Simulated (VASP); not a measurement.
# What PBE and PBE0 cost for PrN

The system is a crystal of composition PrN. A run at the PBE0 level (2 atoms, 4×4×4 k mesh) finished in 49 min in VASP, with 1 MPI rank on an Intel Xeon Platinum 8375C (Ice Lake).

Cell: 2 atoms, space group Fm-3m, edges of 3.642 Å, angles of 60°, 17.07 Å³ per atom. Single points, computed with VASP 6.6.1. Settings: a 6×6×6 k mesh; no spin polarisation.

| Method | Basis | Gap (eV) | Pressure (GPa) | Wall time | Hardware |
| --- | --- | --- | --- | --- | --- |
| PBE | PAW (N, Pr), 600 eV | 0.02 | −12.0 | 24 s | 1 MPI rank, Intel Xeon Platinum 8375C (Ice Lake) |
| r²SCAN | PAW (N, Pr), 520 eV | 0.09 | −11.8 | 89 s | 1 MPI rank, Intel Xeon 6975P-C (Granite Rapids) |

No ratio is drawn from the two times, since the runs differ in hardware and settings.

Another cell: 2 atoms, space group Fm-3m, edges of 3.645 Å, angles of 60°, 17.13 Å³ per atom. Single point with populations, run with VASP 6.6.1. Settings: plane waves to 520 eV with PAW (N, Pr); a 4×4×4 k mesh; spin-polarised. PBE0 took 49 min with 1 MPI rank on an Intel Xeon Platinum 8375C (Ice Lake). Result: no gap, pressure −4.0 GPa, net moment 1.91 μB.

The time of PBE0 includes a first step with PBE, which took 33 s.

Each step of the PBE0 run was launched with `mpirun -np 1 vasp_std > vasp.out`.

Each time is the wall time of a single run on a shared host, where other jobs can slow it. Gaps are read on the k mesh, which can miss the band edges. The 4×4×4 mesh is coarse, and a denser one would cost more. Some runs may not have reached the lowest state. Results belong to these settings; their convergence is not shown here.
